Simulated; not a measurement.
How long does CCSD(T) take for C4H9F3NNb?

C4H9F3NNb (SMILES CC(C)(C)[N]=[Nb]([F])([F])[F]) has 18 atoms, and is taken here as neutral and with spin multiplicity 1. A run at the CCSD(T)/def2-TZVPP level (430 basis functions) needed 32 s, on one NVIDIA H100 GPU and 4 threads of an AMD EPYC 7R13 (Zen 3).

Neighbour distances include: Nb–F 1.87 Å, Nb–N 1.73 Å, C–N 1.44 Å, C–C 1.53 Å. Single points, computed with an electronic-structure code. Settings: core potential. Hardware for each run: one NVIDIA H100 GPU and 4 threads of an AMD EPYC 7R13 (Zen 3).

Method     Basis                       Energy (hartree)  Correlation energy (hartree)  HOMO–LUMO gap (eV)  Dipole (D)  Wall time  Notes
LDA        def2-TZVPP (430 functions)  −565.66524        –                             4.42                –           2.9 s
BLYP-D4    def2-TZVPP (430 functions)  −569.48645        –                             4.43                –           3.5 s
B97M-V     def2-TZVPP (430 functions)  −569.49223        –                             4.91                –           4.3 s
r²SCAN-D4  def2-TZVPP (430 functions)  −569.38657        –                             4.86                2.01        5.5 s      also forces
BHLYP-D4   def2-TZVPP (430 functions)  −569.24129        –                             8.90                –           2.4 s
HSE06-D4   def2-TZVPP (430 functions)  −569.01781        –                             5.92                –           3.7 s
PBE0-D4    def2-TZVPP (430 functions)  −569.04406        –                             6.70                –           2.6 s
B2PLYP     def2-TZVPP (430 functions)  −569.16453        –                             –                   –           4.1 s      8 frozen orbitals
MP2        def2-QZVPP (807 functions)  −568.64030        −2.31747                      –                   –           6.5 s      8 frozen orbitals
RPA@PBE    def2-TZVPP (430 functions)  −569.41857        −3.25525                      –                   –           5.5 s      8 frozen orbitals
CCSD(T)    def2-TZVPP (430 functions)  −568.52856        −2.23339                      –                   –           32 s       8 frozen orbitals

No ratio to LDA/def2-TZVPP is drawn for the higher levels, because of different settings or a GPU on a shared host.

The CCSD(T)/def2-TZVPP run was launched with:
    dft run in.yaml --threads 4 --pin off --events-out ev --progress --plain --max-ram 41984MiB --backend cuda --devices 0, --max-vram 37GiB

Times are wall-clock times, each measured once on a host shared with other jobs, which makes it rough. Other jobs may have used the GPU too. The program was a development build of December 2026, and later builds may differ in speed. Unless noted, its times include a search for a lower state from other starts. Results belong to these settings; their convergence is not shown here.
